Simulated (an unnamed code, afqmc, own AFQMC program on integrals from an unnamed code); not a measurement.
# How long does CCSD(T) take for SiH2O?

SiH2O has 4 atoms, and is taken here as neutral and with spin multiplicity 3, which need not be its ground state. A run at the CCSD(T)/def2-QZVPP level (187 basis functions) finished in 9.5 s in the unnamed code, on one NVIDIA H100 GPU and 2 threads of an AMD EPYC 7R13 (Zen 3).

Neighbour distances: Si–O 1.66 Å, Si–H 1.53 Å, O–H 0.96 Å. Single points, computed with the unnamed code. Settings: unrestricted.

| Method | Basis | Energy (hartree) | Correlation energy (hartree) | Wall time | Hardware | Notes |
| --- | --- | --- | --- | --- | --- | --- |
| BLYP | cc-pVDZ (42 functions) | −365.80983 | – | 0.87 s | 1 thread, Arm Neoverse V1 |  |
| PBE | cc-pVDZ (42 functions) | −365.59756 | – | 0.99 s | 1 thread, Arm Neoverse V1 |  |
| B97M-V | cc-pVDZ (42 functions) | −365.72576 | – | 3.9 s | 1 thread, Arm Neoverse V1 |  |
| r²SCAN | cc-pVDZ (42 functions) | −365.76747 | – | 2.5 s | 1 thread, Arm Neoverse V1 |  |
| HF | cc-pVDZ (42 functions) | −364.89376 | – | 0.27 s | 1 thread, Arm Neoverse V1 |  |
| B3LYP | cc-pVDZ (42 functions) | −365.84526 | – | 1.2 s | 1 thread, Arm Neoverse V1 |  |
| PBE0 | cc-pVDZ (42 functions) | −365.62533 | – | 1.3 s | 1 thread, Arm Neoverse V1 |  |
| ωB97M-V | cc-pVDZ (42 functions) | −365.77347 | – | 5.5 s | 1 thread, Arm Neoverse V1 |  |
| B2PLYP | cc-pVDZ (42 functions) | −365.63343 | – | 1.4 s | 1 thread, Arm Neoverse V1 | 6 frozen orbitals |
| RPA@PBE | cc-pVDZ (42 functions) | −365.30071 | −0.43151 | 1.7 s | 1 thread, Arm Neoverse V1 | 6 frozen orbitals |
| CCSD(T) | cc-pVDZ (42 functions) | −365.17551 | −0.28176 | 1.7 s | 1 thread, Arm Neoverse V1 | 6 frozen orbitals |
| CCSD(T) | def2-QZVPP (187 functions) | −365.33975 | −0.37967 | 9.5 s | 1 × NVIDIA H100 + 2 threads, AMD EPYC 7R13 (Zen 3) | 6 frozen orbitals |
| CCSDT(Q) | cc-pVDZ (42 functions) | −365.17697 | −0.28321 | 25 s | 1 thread, Arm Neoverse V1 | 6 frozen orbitals |

No ratio to PBE/cc-pVDZ is drawn for the higher levels, because of different hardware or settings or searches for a lower state. CCSDT(Q)/cc-pVDZ lies 1.46 millihartree below CCSD(T)/cc-pVDZ.

The geometry is the same as above. Single point, computed with afqmc (an in-house AFQMC program). Settings: cc-pVDZ (42 functions); unrestricted; 12 correlated electrons; integrals made beforehand. AFQMC/HF (phaseless, with the HF trial state; statistical error 1.04 millihartree) result: energy −365.17802 hartree.

Another geometry was used too. Neighbour distances: Si–O 1.66 Å, Si–H 1.48 Å, O–H 1.10 Å. The geometry need not be a minimum. Single points, run with the unnamed code. Settings: cc-pVDZ (42 functions). Each one ran with 1 thread of an Arm Neoverse V1.

| Method | Energy (hartree) | Correlation energy (hartree) | Wall time | Notes |
| --- | --- | --- | --- | --- |
| PBE | −365.59673 | – | 0.96 s | unrestricted |
| MP2 | −365.15698 | −0.27203 | 0.39 s | no frozen orbitals; restricted open-shell |
| SC-NEVPT2(8,7) | −365.13508 | – | 7.0 s | frozen core; restricted open-shell |

No ratio to PBE is drawn for MP2 or SC-NEVPT2(8,7), since the runs differ in settings.

The CCSD(T)/def2-QZVPP run was launched with `dft run in.yaml --threads 2 --pin off --events-out ev --progress --plain --max-ram 24576MiB --backend cuda --devices 0, --max-vram 18GiB`.

Times are wall-clock times, each measured once on a shared host, where other jobs can slow it. Other jobs may have used the GPU too. The unnamed code was a development build of December 2026, and later builds may differ in speed. Unless noted, its times include a search for a lower state from other starts. The results hold for the settings shown, and need not be converged.
